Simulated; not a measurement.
# The cost of calculations on C3F6

C3F6 (SMILES FC(F)=C(F)C(F)(F)F) has 9 atoms, and is taken here as neutral and with spin multiplicity 3, which need not be its ground state. A run at the CCSD(T)/def2-SVP level (126 basis functions) needed 3.7 min, on 2 threads of an Intel Xeon Platinum 8259CL (Cascade Lake). Every run below took under five minutes.

Neighbour distances: C–F 1.32 to 1.33 Å, C–C 1.46 to 1.50 Å. Single points, run with an electronic-structure code. Settings: unrestricted. Hardware for each run: 2 threads of an Intel Xeon Platinum 8259CL (Cascade Lake).
- MP2 (def2-TZVPP, 279 functions; 9 frozen orbitals): 21 s; energy −712.33449 hartree, correlation energy −1.88892 hartree
- CCSD(T) (def2-SVP, 126 functions; 9 frozen orbitals): 3.7 min; energy −711.05387 hartree, correlation energy −1.49151 hartree

No cost ratio is given, since the runs differ in settings.

Another geometry was used too. Neighbour distances: C–F 1.30 to 1.33 Å, C–C 1.34 to 1.50 Å. Single point, computed with an electronic-structure code. Settings: def2-SVPD (198 functions); unrestricted. PBE0 took 14 s on 2 threads of an Intel Xeon Platinum 8259CL (Cascade Lake). Result: energy −711.98353 hartree.

The CCSD(T)/def2-SVP run was launched with `dft run input.yaml --threads 2 --pin off --max-ram 6090MiB --events-out events.jsonl --progress --plain --runs-dir runs`.

Each time is the wall time of a single run on a shared host, where other jobs can slow it. The program was a development build of December 2026, and later builds may differ in speed. Unless noted, its times include a search for a lower state from other starts. The results hold for the settings shown, and need not be converged.
